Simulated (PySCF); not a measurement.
# CF3I: results and run times by method

CF3I (SMILES F[C](F)F.[I-]) has 5 atoms, and is taken here with a charge of −1 and with spin multiplicity 2. A run at the HSE06/ma-def2-TZVP level (194 basis functions) finished in 28 s in PySCF, on 1 thread of an Arm Neoverse N1.

Neighbour distances: C–F 1.35 Å. No bond of normal length joins CF3 and I, which come within 2.88 Å. Single points, run with PySCF 2.14.0 (with in-house routines). Settings: ma-def2-TZVP (194 functions); unrestricted; density fitting; core potential. Hardware for each run: 1 thread of an Arm Neoverse N1.
- HSE06: 28 s; energy −635.25364 hartree
- PBE0-D3(BJ): 17 s; energy −635.22599 hartree

Each time is the wall time of a single run on a shared host, where other jobs can slow it. Results belong to these settings; their convergence is not shown here.
